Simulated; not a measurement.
# Timings for C10H24Si: PBE, PBE0 and more

C10H24Si has 35 atoms, and is taken here as neutral and with spin multiplicity 3, which need not be its ground state. A run at the PBE0-D4/def2-SVP level (278 basis functions) finished in 65 s, on 4 threads of an Arm Neoverse V1. Every run below took under five minutes.

Neighbour distances: Si–C 1.90 to 1.95 Å, C–C 1.54 Å, C–H 1.11 Å. Single points, computed with an electronic-structure code. Settings: def2-SVP (278 functions); unrestricted; no search from other starts. Each run used 4 threads of an Arm Neoverse V1.
- PBE-D4 (started from an earlier run): 16 s; energy −683.73314 hartree
- r²SCAN-D4 (started from an earlier run): 33 s; energy −684.14068 hartree
- PBE0-D4: 65 s; energy −683.82580 hartree

No ratio to PBE-D4 is drawn for r²SCAN-D4 or PBE0-D4, because of different settings or a start from an earlier run.

The PBE0-D4 run was launched with `dft run in.yaml --threads 4 --pin off --events-out ev --progress --plain --max-ram 6963MiB`.

Each time is the wall time of a single run on a host shared with other jobs, which makes it rough. The program was a development build of December 2026, and later builds may differ in speed. The results hold for the settings shown, and need not be converged.
